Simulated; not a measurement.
# The cost of calculations on InSiH7O4

InSiH7O4 (SMILES O[Si](O)(O)[OH+][InH3-]) has 13 atoms, and is taken here as neutral and with spin multiplicity 1. A run at the CCSD(T)/def2-SVP level (135 basis functions) needed 56 s, on 2 threads of an Arm Neoverse V2. Every run below took under a minute.

Neighbour distances: In–O 2.38 Å, Si–O 1.63 to 1.69 Å, In–H 1.73 to 1.77 Å, O–H 0.96 to 0.98 Å. Single points, run with an electronic-structure code. Settings: core potential. Hardware for each run: 2 threads of an Arm Neoverse V2.

| Method | Basis | Energy (hartree) | Correlation energy (hartree) | HOMO–LUMO gap (eV) | Dipole (D) | Wall time | Notes |
| --- | --- | --- | --- | --- | --- | --- | --- |
| PBE0 | def2-SVPD (204 functions) | −784.16333 | – | 6.88 | 2.39 | 12 s | also forces |
| MP2 | def2-TZVPP (314 functions) | −783.42197 | −1.39213 | – | – | 16 s | 13 frozen orbitals |
| CCSD(T) | def2-SVP (135 functions) | −782.52551 | −1.01203 | – | – | 56 s | 13 frozen orbitals |

No ratio to PBE0/def2-SVPD is drawn for MP2/def2-TZVPP or CCSD(T)/def2-SVP, since the runs differ in settings.

Another geometry was used too. Neighbour distances: In–O 2.45 Å, Si–O 1.61 to 1.65 Å, In–H 1.70 to 1.71 Å, O–H 0.95 to 0.96 Å. Single point, run with an electronic-structure code. Settings: def2-SVP (135 functions); no search from other starts; core potential. r²SCAN-D4 took 3.6 s on 2 threads of an Arm Neoverse V2. Result: energy −784.45924 hartree, HOMO–LUMO gap 5.55 eV.

The CCSD(T)/def2-SVP run was launched with `dft run input.yaml --threads 2 --pin off --max-ram 6090MiB --events-out events.jsonl --progress --plain --runs-dir runs`.

Each time is the wall time of a single run on a shared host, where other jobs can slow it. The times of the program are those of a development build of December 2026. Unless noted, its times include a search for a lower state from other starts. Results belong to these settings; their convergence is not shown here.
